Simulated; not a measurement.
What PBE and HSE06 cost for ScGa15N16

The system is a supercell of composition ScGa15N16 with a charge of −1 per cell. A run at the HSE06 level (32 atoms, 1×1×1 shifted k mesh) needed 57 s, on 8 threads of an Intel Xeon 6975P-C (Granite Rapids), building on an earlier run. Every run below took under a minute.

Cell: 32 atoms, edges of 6.437, 6.437 and 10.487 Å, angles of 90°, 90° and 120°, 11.76 Å³ per atom. Single points with forces, computed with an electronic-structure code. Settings: a 1×1×1 shifted k mesh; spin-polarised; total moment held. Each one ran with 8 threads of an Intel Xeon 6975P-C (Granite Rapids).

Method  Basis                         Gap (eV)  Largest force (eV/Å)  Net moment (μB)  Wall time  Notes
LDA     PAW (an earlier set), 420 eV  0.09      0.106                 1.00             4.7 s
PBE     PAW (an earlier set), 550 eV  0.15      0.021                 1.00             5.2 s
r²SCAN  PAW (an earlier set), 500 eV  0.19      0.243                 1.00             9.7 s
HSE06   PAW (an earlier set), 420 eV  0.66      0.423                 1.00             57 s       started from an earlier run; also populations, field gradients and analysis of states

No ratio to PBE is drawn for r²SCAN or HSE06, since the runs differ in settings. The gap is 0.57 eV wider with HSE06 than with LDA. At one k point in this cell, the results of HSE06 may be off.

The HSE06 run was launched with:
    dft run input.yaml --threads 8 --pin off --max-ram 19783MiB --backend cpu --events-out ev --progress --plain --runs-dir out

Times are wall-clock times, each measured once on a host shared with other jobs, which makes it rough. The times of the program are those of a development build of December 2026. With spin, its times can include a search for a lower state. Gaps lie between the cell's highest filled and lowest empty level on the k mesh. The 1×1×1 mesh is coarse, and a denser one would cost more. The results hold for the settings shown, and need not be converged.
